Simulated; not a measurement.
# SrCaF4 at 5 levels of theory: results, times and hardware

The system is a crystal of composition SrCaF4. A run at the HSE06 level (6 atoms, 4×4×4 k mesh) took 45 s, on one NVIDIA H100 GPU and 2 threads of an AMD EPYC 7R13 (Zen 3). Every run below took under a minute.

Cell: 6 atoms, space group R-3m, edges of 6.865 Å, angles of 33.7°, 14.78 Å³ per atom. Single points with forces, stress and bands on a path, computed with an electronic-structure code. Settings: no spin polarisation.
- PBE (plane waves to 420 eV with PAW; 8×8×8 mesh): 6.0 s on 2 threads of an AMD EPYC 7R13 (Zen 3); gap 6.99 eV, pressure 2.8 GPa, largest force 0.016 eV/Å
- r²SCAN (plane waves to 500 eV with PAW; 8×8×8 mesh): 9.8 s on 2 threads of an AMD EPYC 7R13 (Zen 3); gap 7.62 eV, pressure 0.0 GPa, largest force 0.003 eV/Å
- HSE06 (plane waves to 420 eV with PAW; 4×4×4 mesh): 45 s on one NVIDIA H100 GPU and 2 threads of an AMD EPYC 7R13 (Zen 3); gap 9.04 eV, pressure 1.0 GPa, largest force 0.027 eV/Å
- PBE0 (plane waves to 420 eV with PAW; 4×4×4 mesh): 37 s on one NVIDIA H100 GPU and 2 threads of an AMD EPYC 7R13 (Zen 3); gap 9.81 eV, pressure 0.9 GPa, largest force 0.027 eV/Å

No ratio to PBE is drawn for r²SCAN, HSE06 or PBE0, since the runs differ in hardware or settings.

Starting cell: 6 atoms, space group R-3m, edges of 6.949 Å, angles of 33.7°, 15.34 Å³ per atom. Relaxations of cell and atoms, computed with an electronic-structure code. Settings: a 6×6×6 k mesh; no spin polarisation. Hardware for each run: 2 threads of an AMD EPYC 7R13 (Zen 3).
- PBEsol (plane waves to 420 eV with PAW): 12 s; relaxed volume 14.59 Å³/atom, gap 6.90 eV
- r²SCAN (plane waves to 500 eV with PAW; also fields on a grid): 26 s; relaxed volume 14.78 Å³/atom, gap 7.62 eV

No ratio is drawn from the two times, since the runs differ in settings.

The r²SCAN (relaxation) run was launched with `dft run input.yaml --threads 2 --pin off --max-ram 29491MiB --backend cpu --events-out ev --progress --plain --runs-dir out`.

Each time is the wall time of a single run on a host shared with other jobs, which makes it rough. Other jobs may have used the GPU too. The times of the program are those of a development build of December 2026. Gaps are read on the k mesh, which can miss the band edges. Results belong to these settings; their convergence is not shown here.
